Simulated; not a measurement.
# C4H11NOSi: results and run times by method

C4H11NOSi (SMILES C=C[SiH](N)OCC) has 18 atoms, and is taken here as neutral and with spin multiplicity 1. A run at the CCSD(T)/def2-SVP level (157 basis functions) took 55 s, on 4 threads of an Arm Neoverse V1.

Neighbour distances include: Si–O 1.67 Å, Si–N 1.73 Å, Si–C 1.87 Å, C–O 1.42 Å. Single points, run with an electronic-structure code. Each run used 4 threads of an Arm Neoverse V1.

| Method | Basis | Energy (hartree) | Correlation energy (hartree) | Wall time | Notes |
| --- | --- | --- | --- | --- | --- |
| MP2 | def2-TZVPP (382 functions) | −577.55616 | −1.24504 | 17 s | 11 frozen orbitals |
| CCSD(T) | def2-SVP (157 functions) | −576.97867 | −1.11034 | 55 s | 11 frozen orbitals |

No cost ratio is given, since the runs differ in settings.

Another geometry was used too. Neighbour distances include: Si–O 1.63 Å, Si–N 1.72 Å, Si–C 1.89 Å, C–O 1.40 Å. Single point, computed with an electronic-structure code. Settings: def2-SVP (157 functions); no search from other starts. r²SCAN-D4 took 2.5 s on 4 threads of an Arm Neoverse V1. Result: energy −578.05123 hartree.

The CCSD(T)/def2-SVP run was launched with `dft run input.yaml --threads 4 --pin off --max-ram 7830MiB --events-out events.jsonl --progress --plain --runs-dir runs`.

Times are wall-clock times, each measured once on a host shared with other jobs, which makes it rough. The times of the program are those of a development build of December 2026. Unless noted, its times include a search for a lower state from other starts. The results hold for the settings shown, and need not be converged.
